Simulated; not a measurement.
# How long does r²SCAN take for C2FO2?

C2FO2 (SMILES O=C([O-])[C]F) has 5 atoms, and is taken here with a charge of −1 and with spin multiplicity 3, which need not be its ground state. A run at the r²SCAN-D4/def2-SVPD level (109 basis functions) took 2.8 s, on 2 threads of an Arm Neoverse V1.

Neighbour distances: C–F 1.38 Å, C–O 1.23 to 1.25 Å, C–C 1.51 Å. Single points, computed with an electronic-structure code. Settings: unrestricted. Each run used 2 threads of an Arm Neoverse V1.

| Method | Basis | Energy (hartree) | Wall time | Notes |
| --- | --- | --- | --- | --- |
| r²SCAN-D4 | def2-SVPD (109 functions) | −326.06455 | 2.8 s | no search from other starts |
| HF | STO-3G (25 functions) | −320.24897 | 0.40 s |  |

No cost ratio is given, since the runs differ in settings. ⟨S²⟩ of the unrestricted determinant reaches 2.23, against 2.00 for a pure spin state.

The r²SCAN-D4/def2-SVPD run was launched with `dft run input.yaml --threads 2 --pin off --max-ram 4350MiB --events-out events.jsonl --progress --plain --runs-dir runs`.

Each time is the wall time of a single run on a host shared with other jobs, which makes it rough. The times of the program are those of a development build of December 2026. Unless noted, its times include a search for a lower state from other starts. Results belong to these settings; their convergence is not shown here.
